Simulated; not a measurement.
LiMg: results and run times by method

LiMg has 2 atoms, and is taken here with a charge of −1 and with spin multiplicity 5, which need not be its ground state. A run at the RPA@PBE/aug-cc-pVTZ level (96 basis functions) needed 36 s, on 1 thread of an Arm Neoverse V1. Every run below took under a minute.

Neighbour distances: Li–Mg 2.94 Å. Single points, run with an electronic-structure code. Settings: unrestricted. Each run used 1 thread of an Arm Neoverse V1.

Method   Basis                       Energy (hartree)  Correlation energy (hartree)  Wall time  Notes
PBE      aug-cc-pVTZ (96 functions)  −207.35747        –                             25 s
revPBE   aug-cc-pVTZ (96 functions)  −207.46274        –                             22 s
r²SCAN   aug-cc-pVTZ (96 functions)  −207.47941        –                             51 s
HF       aug-cc-pVTZ (96 functions)  −207.00183        –                             5.5 s
B3LYP    aug-cc-pVTZ (96 functions)  −207.51938        –                             30 s
PBE0     aug-cc-pVTZ (96 functions)  −207.38088        –                             24 s
ωB97M-V  aug-cc-pVTZ (96 functions)  −207.45816        –                             56 s
B2PLYP   aug-cc-pVTZ (96 functions)  −207.35735        –                             42 s       6 frozen orbitals
MP2      6-31G (22 functions)        −206.97435        −0.00542                      0.48 s     6 frozen orbitals; also forces
RPA@PBE  aug-cc-pVTZ (96 functions)  −207.08490        −0.09688                      36 s       6 frozen orbitals

No ratio to PBE/aug-cc-pVTZ is drawn for the higher levels, because of different settings or searches for a lower state. The highest filled level lies above zero in at least one run, where the extra charge is then held only by the finite basis.

The RPA@PBE/aug-cc-pVTZ run was launched with:
    dft run in.yaml --threads 1 --pin off --events-out ev --progress --plain --max-ram 2393MiB

Times are wall-clock times, each measured once on a host shared with other jobs, which makes it rough. The program was a development build of December 2026, and later builds may differ in speed. Unless noted, its times include a search for a lower state from other starts. Results belong to these settings; their convergence is not shown here.
